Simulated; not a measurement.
# The cost of calculations on Sr31CO32

The system is a supercell of composition Sr31CO32 with a charge of +1 per cell. A run at the HSE06 level (64 atoms, 1×1×1 shifted k mesh) needed 26 s, on one NVIDIA GB200 GPU and 8 threads of an Arm Neoverse V2. Every run below took under a minute.

Cell: 64 atoms, edges of 10.245 Å, angles of 90°, 16.80 Å³ per atom. Single point with forces, populations and analysis of states, run with an electronic-structure code. Settings: plane waves to 420 eV with PAW; a 1×1×1 shifted k mesh; spin-polarised; symmetry off. HSE06 took 26 s on one NVIDIA GB200 GPU and 8 threads of an Arm Neoverse V2. Result: gap 3.15 eV, largest force 0.986 eV/Å, net moment 1.00 μB.

The forces show that the atoms are well away from equilibrium.

Starting cell: 64 atoms, edges of 10.245 Å, angles of 90°, 16.80 Å³ per atom. Its atoms' positions may differ from those above. Relaxation of the atoms, computed with an electronic-structure code. Further output: populations. Settings: plane waves to 420 eV with PAW; a 1×1×1 shifted k mesh; spin-polarised; symmetry off. PBEsol took 17 s on one NVIDIA GB200 GPU and 8 threads of an Arm Neoverse V2. Result: gap 1.33 eV, net moment 1.00 μB.

The HSE06 run was launched with `dft run in.yaml --threads 8 --pin off --max-ram 118750MiB --runs-dir r --events-out ev --progress --plain --backend cuda --devices 0, --max-vram 170GiB`.

Each time is the wall time of a single run on a shared host, where other jobs can slow it. Other jobs may have used the GPU too. The program was a development build of December 2026, and later builds may differ in speed. With spin, its times can include a search for a lower state. Gaps lie between the cell's highest filled and lowest empty level on the k mesh. Some runs may not have reached the lowest state. The results hold for the settings shown, and need not be converged.
